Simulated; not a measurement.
Sc3Al at 2 levels of theory: results, times and hardware

The system is a crystal of composition Sc3Al. A run at the r²SCAN level (4 atoms, 14×10×8 k mesh) finished in 52 s, on 1 thread of an AMD EPYC 9R45 (Zen 5). Every run below took under a minute.

Cell: 4 atoms, space group Pmmm, edges of 3.248, 4.375 and 6.222 Å, angles of 90°, 22.10 Å³ per atom. Single points with forces, stress and populations, computed with an electronic-structure code. Hardware for each run: 1 thread of an AMD EPYC 9R45 (Zen 5).

Method  Basis        k mesh   Gap (eV)  Pressure (GPa)  Largest force (eV/Å)  Net moment (μB)  Wall time  Notes
PBE     PAW, 420 eV  6×4×4    none      0.0             0.026                 0.47             8.1 s      spin-polarised
r²SCAN  PAW, 500 eV  14×10×8  none      0.0             0.040                 –                52 s       no spin polarisation; also DOS and fields on a grid

No ratio is drawn from the two times, since the runs differ in settings.

The r²SCAN run was launched with:
    dft run input.yaml --threads 1 --pin off --max-ram 3072MiB --backend cpu --events-out ev --progress --plain --runs-dir out

Each time is the wall time of a single run on a shared host, where other jobs can slow it. The times of the program are those of a development build of December 2026. The results hold for the settings shown, and need not be converged.
